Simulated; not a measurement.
# What PBE and CCSD(T) cost for Cs4

Cs4 has 4 atoms, and is taken here with a charge of −1 and with spin multiplicity 2. A run at the CCSD(T)/def2-TZVPD level (128 basis functions) took 2.2 min, on 4 threads of an Arm Neoverse V1, building on an earlier run.

Neighbour distances: Cs–Cs 5.34 to 5.96 Å. Single points, run with an electronic-structure code. Settings: def2-TZVPD (128 functions); unrestricted; no search from other starts; core potential; started from an earlier run. Each run used 4 threads of an Arm Neoverse V1.
- PBE (also forces): 19 s; energy −80.65633 hartree
- r²SCAN: 29 s; energy −80.65695 hartree
- B3LYP: 14 s; energy −80.65017 hartree
- CAM-B3LYP: 15 s; energy −80.48713 hartree
- PBE0: 13 s; energy −80.62306 hartree
- CCSD(T) (no frozen orbitals): 2.2 min; energy −79.93090 hartree, correlation energy −0.49244 hartree

No ratio to PBE is drawn for the higher levels, since the runs differ in settings. The highest filled level lies above zero in at least one run, where the extra charge is then held only by the finite basis. ⟨S²⟩ of the unrestricted determinant reaches 2.23, against 0.75 for a pure spin state. The T1 diagnostic reaches 0.057, so coupled cluster is less dependable here than usual.

The CCSD(T) run was launched with `dft run in.yaml --threads 4 --pin off --events-out ev --progress --plain --max-ram 3916MiB`.

Times are wall-clock times, each measured once on a host shared with other jobs, which makes it rough. The program was a development build of December 2026, and later builds may differ in speed. The results hold for the settings shown, and need not be converged.
